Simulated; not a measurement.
# How long does CCSD(T) take for Si2H6O2?

Si2H6O2 (SMILES O[SiH](O)[SiH3]) has 10 atoms, and is taken here as neutral and with spin multiplicity 1. A run at the CCSD(T)/def2-QZVPP level (434 basis functions) took 33 s, on one NVIDIA H100 GPU and 2 threads of an AMD EPYC 7R13 (Zen 3).

Neighbour distances: Si–Si 2.34 Å, Si–O 1.65 Å, Si–H 1.49 Å, O–H 0.96 Å. Single points, computed with an electronic-structure code.

| Method | Basis | Energy (hartree) | Correlation energy (hartree) | HOMO–LUMO gap (eV) | Dipole (D) | Wall time | Hardware | Notes |
| --- | --- | --- | --- | --- | --- | --- | --- | --- |
| LDA | def2-TZVPP (230 functions) | −729.78340 | – | 5.59 | – | 1.4 s | 2 threads, AMD EPYC 7R13 (Zen 3) |  |
| revPBE-D4 | def2-TZVPP (230 functions) | −733.06501 | – | 5.76 | – | 2.2 s | 2 threads, AMD EPYC 7R13 (Zen 3) |  |
| B97M-V | def2-TZVPP (230 functions) | −733.02658 | – | 6.17 | – | 8.6 s | 2 threads, AMD EPYC 7R13 (Zen 3) |  |
| r²SCAN-D4 | def2-TZVPP (230 functions) | −733.09544 | – | 6.33 | 1.20 | 4.3 s | 2 threads, AMD EPYC 7R13 (Zen 3) | also forces |
| HSE06-D4 | def2-TZVPP (230 functions) | −732.79776 | – | 7.00 | – | 3.5 s | 2 threads, AMD EPYC 7R13 (Zen 3) |  |
| PBE0-D4 | def2-TZVPP (230 functions) | −732.81851 | – | 7.77 | – | 3.6 s | 2 threads, AMD EPYC 7R13 (Zen 3) |  |
| r²SCAN0-D4 | def2-TZVPP (230 functions) | −733.06628 | – | 8.16 | – | 6.0 s | 2 threads, AMD EPYC 7R13 (Zen 3) |  |
| PBE-QIDH | def2-TZVPP (230 functions) | −732.62590 | – | – | – | 6.0 s | 2 threads, AMD EPYC 7R13 (Zen 3) | 12 frozen orbitals |
| RPA@PBE | def2-TZVPP (230 functions) | −732.43863 | −1.22241 | – | – | 4.5 s | 2 threads, AMD EPYC 7R13 (Zen 3) | 12 frozen orbitals |
| CCSD(T) | def2-TZVPP (230 functions) | −732.07333 | −0.79861 | – | – | 4.2 s | 1 × NVIDIA H100 + 2 threads, AMD EPYC 7R13 (Zen 3) | 12 frozen orbitals |
| CCSD(T) | def2-QZVPP (434 functions) | −732.15400 | −0.85333 | – | – | 33 s | 1 × NVIDIA H100 + 2 threads, AMD EPYC 7R13 (Zen 3) | 12 frozen orbitals |

On like hardware and at like settings, B97M-V/def2-TZVPP took about 6.1 times as long as LDA/def2-TZVPP, PBE-QIDH/def2-TZVPP about 4.3 times and RPA@PBE/def2-TZVPP about 3.2 times. No ratio to LDA/def2-TZVPP is drawn for the other higher levels, because of different hardware or settings or possibly different loads on the hosts.

Another geometry was used too. Neighbour distances: Si–Si 2.35 Å, Si–O 1.64 to 1.65 Å, Si–H 1.49 to 1.69 Å, O–H 0.96 Å. The geometry comes from a search for a transition state. Single points, computed with an electronic-structure code. Each run used 4 threads of an Arm Neoverse V1.

| Method | Basis | Energy (hartree) | Correlation energy (hartree) | Wall time | Notes |
| --- | --- | --- | --- | --- | --- |
| PBE-D4 | def2-TZVPP (230 functions) | −732.68128 | – | 1.8 s |  |
| MP2 | def2-QZVPP (434 functions) | −732.00186 | −0.80464 | 16 s | 12 frozen orbitals |

No ratio is drawn from the two times, since the runs differ in settings.

The CCSD(T)/def2-QZVPP run was launched with `dft run in.yaml --threads 2 --pin off --events-out ev --progress --plain --max-ram 22528MiB --backend cuda --devices 0, --max-vram 18GiB`.

Each time is the wall time of a single run on a shared host, where other jobs can slow it. Other jobs may have used the GPU too. The program was a development build of December 2026, and later builds may differ in speed. Unless noted, its times include a search for a lower state from other starts. Results belong to these settings; their convergence is not shown here.
